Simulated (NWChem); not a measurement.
# SiHOBr2Cl at 2 levels of theory: results, times and hardware

SiHOBr2Cl (SMILES O[Si](Cl)(Br)Br) has 6 atoms, and is taken here as neutral and with spin multiplicity 1. A run at the B3LYP/6-31G* level (125 basis functions) finished in 86 s in NWChem, on 1 thread of an Intel Xeon Platinum 8375C (Ice Lake). Every run below took under five minutes.

Neighbour distances: Si–Br 2.18 to 2.20 Å, Si–Cl 2.03 Å, Si–O 1.62 Å, O–H 0.96 Å. Single points with forces, run with NWChem 7.3.0. Each run used 1 thread of an Intel Xeon Platinum 8375C (Ice Lake).

| Method | Basis | Energy (hartree) | HOMO–LUMO gap (eV) | Dipole (D) | Wall time | Notes |
| --- | --- | --- | --- | --- | --- | --- |
| HF | 3-21G (81 functions) | −5939.96542 | 14.29 | 2.24 | 13 s |  |
| B3LYP | 6-31G* (125 functions) | −5973.46156 | – | 1.78 | 86 s | Cartesian functions |

No cost ratio is given, since the runs differ in settings.

The B3LYP/6-31G* run was launched with `nwchem m1.nw > m1.out`.

Times are wall-clock times, each measured once on a host shared with other jobs, which makes it rough. The results hold for the settings shown, and need not be converged.
